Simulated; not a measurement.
# What PBE and r²SCAN cost for Mg2CdSe3

The system is a crystal of composition Mg2CdSe3. A run at the r²SCAN level (12 atoms, 6×6×2 k mesh) finished in 71 s, on 4 threads of an Intel Xeon Gold 6455B (Sapphire Rapids). Every run below took under five minutes.

Cell: 12 atoms, space group P6_3mc, edges of 4.301, 4.301 and 20.877 Å, angles of 90°, 90° and 120°, 27.87 Å³ per atom. Single points with forces and stress, run with an electronic-structure code. Settings: no spin polarisation. Hardware for each run: 4 threads of an Intel Xeon Gold 6455B (Sapphire Rapids).

| Method | Basis | k mesh | Gap (eV) | Pressure (GPa) | Largest force (eV/Å) | Wall time | Notes |
| --- | --- | --- | --- | --- | --- | --- | --- |
| PBE | PAW, 420 eV | 6×6×1 | 1.55 | 0.0 | 0.002 | 2.8 s |  |
| r²SCAN | PAW, 500 eV | 6×6×2 | 2.10 | −1.2 | 0.029 | 71 s | also bands on a path, DOS, populations and fields on a grid |

No cost ratio is given, since the runs differ in settings.

The r²SCAN run was launched with `dft run input.yaml --threads 4 --pin off --max-ram 8192MiB --backend cpu --events-out ev --progress --plain --runs-dir out`.

Times are wall-clock times, each measured once on a shared host, where other jobs can slow it. The program was a development build of December 2026, and later builds may differ in speed. Gaps are read on the k mesh, which can miss the band edges. Results belong to these settings; their convergence is not shown here.
